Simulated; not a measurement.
# How long does r²SCAN take for C6H6O3?

C6H6O3 (SMILES O=C1C=CCC(=O)OC1) has 15 atoms, and is taken here as neutral and with spin multiplicity 1. A run at the r²SCAN-D4/def2-SVP level (156 basis functions) took 2.5 s, on 4 threads of an Arm Neoverse V1. Every run below took under ten seconds.

Neighbour distances: C–O 1.20 to 1.41 Å, C–C 1.34 to 1.53 Å, C–H 1.08 to 1.10 Å. Single points, computed with an electronic-structure code. Each one ran with 4 threads of an Arm Neoverse V1.
- r²SCAN-D4 (def2-SVP, 156 functions; no search from other starts): 2.5 s; energy −457.31268 hartree
- HF (STO-3G, 51 functions): 0.26 s; energy −449.39008 hartree

No ratio is drawn from the two times, since the runs differ in settings.

The r²SCAN-D4/def2-SVP run was launched with `dft run input.yaml --threads 4 --pin off --max-ram 7830MiB --events-out events.jsonl --progress --plain --runs-dir runs`.

Times are wall-clock times, each measured once on a shared host, where other jobs can slow it. The program was a development build of December 2026, and later builds may differ in speed. Unless noted, its times include a search for a lower state from other starts. The results hold for the settings shown, and need not be converged.
